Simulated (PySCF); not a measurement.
The cost of calculations on C6H12B2F2

C6H12B2F2 (SMILES BC1CCC(B(F)F)CC1) has 22 atoms, and is taken here as neutral and with spin multiplicity 1. An NMR calculation at the PBE0/pcSseg-1 level (230 basis functions) took 90 s in PySCF, on 1 thread of an Arm Neoverse N1. Every run below took under five minutes.

Neighbour distances include: B–F 1.32 Å, C–C 1.52 to 1.53 Å, B–C 1.55 to 1.56 Å, C–H 1.10 to 1.13 Å. NMR calculations, computed with PySCF 2.14.0 (with in-house routines). Settings: pcSseg-1 (230 functions); density fitting. Each one ran with 1 thread of an Arm Neoverse N1.

Method  Mean C shielding (ppm)  Mean H shielding (ppm)  HOMO–LUMO gap (eV)  Wall time  Notes
PBE     143.3                   28.68                   4.53                1.8 min
PBE0    151.3                   28.82                   6.83                90 s       continuum solvent, dimethylsulfoxide

No ratio is drawn from the two times, since the runs differ in settings.

Each time is the wall time of a single run on a shared host, where other jobs can slow it. The results hold for the settings shown, and need not be converged.
